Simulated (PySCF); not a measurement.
# The cost of calculations on YHOF2

YHOF2 has 5 atoms, and is taken here as neutral and with spin multiplicity 1. A run at the CCSD(T)/def2-TZVPP level (163 basis functions) finished in 5.5 min in PySCF, on 2 threads of an Intel Xeon 6975P-C (Granite Rapids).

Neighbour distances: Y–F 2.01 Å, Y–O 2.01 Å, O–H 0.95 Å. Single points, run with PySCF 2.14.0. Settings: def2-TZVPP (163 functions); density fitting; core potential. Each run used 2 threads of an Intel Xeon 6975P-C (Granite Rapids).

| Method | Energy (hartree) | Correlation energy (hartree) | HOMO–LUMO gap (eV) | Dipole (D) | Wall time | Notes |
| --- | --- | --- | --- | --- | --- | --- |
| PBE-D4 | −313.94905 | – | 4.37 | 2.28 | 9.9 s |  |
| SVWN5 | −312.30098 | – | 4.45 | 2.37 | 5.7 s |  |
| r²SCAN-D4 | −314.10763 | – | 5.25 | 2.30 | 15 s |  |
| B3LYP-D4 | −314.23009 | – | 6.20 | 2.35 | 7.2 s |  |
| PBE0-D4 | −313.92591 | – | 6.84 | 2.35 | 6.9 s |  |
| ωB97M-V | −314.06650 | – | 10.61 | 2.33 | 29 s |  |
| PBE-QIDH | −313.83946 | – | – | – | 7.8 s | 3 frozen orbitals |
| MP2 | −313.59180 | −1.00756 | – | – | 2.6 s | 3 frozen orbitals |
| CCSD(T) | −313.62190 | −1.03766 | – | – | 5.5 min | 3 frozen orbitals |

At the same numerical settings on the same kind of machine, ωB97M-V took about 3.0 times as long as PBE-D4, PBE-QIDH about 0.79 times and CCSD(T) about 33 times. A ratio under one can come from fewer iterations or a quieter host. No ratio to PBE-D4 is drawn for MP2, because of a very short run. MP2 gives 97 % of the correlation energy of CCSD(T).

The CCSD(T) run was launched with `python input.py`.

Each time is the wall time of a single run on a shared host, where other jobs can slow it. Results belong to these settings; their convergence is not shown here.
